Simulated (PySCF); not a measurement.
# Timings for C3H7O: ωB97X and PBE0

C3H7O (SMILES CCC=[OH+]) has 11 atoms, and is taken here with a charge of +1 and with spin multiplicity 1. An NMR calculation at the PBE0/pcSseg-1 level (103 basis functions) needed 3.6 s in PySCF, on 1 thread of an Arm Neoverse V2. Every run below took under ten seconds.

Neighbour distances: C–O 1.26 Å, C–C 1.45 to 1.52 Å, O–H 0.98 Å, C–H 1.10 to 1.11 Å. NMR calculation, computed with PySCF 2.14.0 (with in-house routines). Settings: pcSseg-1 (103 functions); density fitting. PBE0 took 3.6 s on 1 thread of an Arm Neoverse V2. Result: mean C shielding 87.4 ppm, mean H shielding 26.22 ppm, HOMO–LUMO gap 7.40 eV.

The geometry is the same as above. Single point, computed with PySCF 2.14.0 (with in-house routines). Settings: def2-TZVP (166 functions); density fitting. ωB97X-D3(BJ) took 4.2 s on 1 thread of an Arm Neoverse V2. Result: energy −193.61157 hartree, HOMO–LUMO gap 12.36 eV.

Times are wall-clock times, each measured once on a shared host, where other jobs can slow it. Results belong to these settings; their convergence is not shown here.
